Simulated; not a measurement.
# Timings for Rb3I2Br: PBE, LC-ωPBE and more

The system is a crystal of composition Rb3I2Br. A run at the LC-ωPBE level (6 atoms, 4×4×4 k mesh) needed 4.5 min, on 4 threads of an Arm Neoverse V2. Every run below took under five minutes.

Cell: 6 atoms, space group Immm, edges of 8.879 Å, angles of 146.6°, 131.7° and 60°, 47.51 Å³ per atom. Single points with forces and stress, computed with an electronic-structure code. Settings: no spin polarisation.
- PBE (plane waves to 420 eV with PAW; 4×4×4 mesh): 5.4 s on 4 threads of an Arm Neoverse N1; gap 3.84 eV, pressure 0.4 GPa, largest force 0.007 eV/Å
- r²SCAN (plane waves to 500 eV with PAW; 6×6×6 mesh; also bands on a path and fields on a grid): 23 s on 4 threads of an Arm Neoverse V2; gap 4.42 eV, pressure 0.0 GPa, largest force 0.002 eV/Å
- LC-ωPBE (plane waves to 420 eV with PAW; 4×4×4 mesh; also fields on a grid): 4.5 min on 4 threads of an Arm Neoverse V2; gap 9.72 eV, pressure 0.1 GPa, largest force 0.010 eV/Å

No ratio to PBE is drawn for r²SCAN or LC-ωPBE, since the runs differ in hardware and settings. From PBE to LC-ωPBE the gap goes from 3.84 to 9.72 eV.

Starting cell: 6 atoms, space group Immm, edges of 8.991 Å, angles of 146.6°, 131.7° and 60°, 49.31 Å³ per atom. Relaxations of cell and atoms, run with an electronic-structure code. Settings: a 6×6×6 k mesh; no spin polarisation. Each run used 4 threads of an Arm Neoverse V2.
- LDA (plane waves to 420 eV with PAW): 38 s; relaxed volume 42.19 Å³/atom, gap 3.69 eV
- r²SCAN (plane waves to 500 eV with PAW; also fields on a grid): 76 s; relaxed volume 47.51 Å³/atom, gap 4.42 eV

No ratio is drawn from the two times, since the runs differ in settings.

The LC-ωPBE run was launched with `dft run input.yaml --threads 4 --pin off --max-ram 5529MiB --backend cpu --events-out ev --progress --plain --runs-dir out`.

Each time is the wall time of a single run on a shared host, where other jobs can slow it. The program was a development build of December 2026, and later builds may differ in speed. Gaps are read on the k mesh, which can miss the band edges. The results hold for the settings shown, and need not be converged.
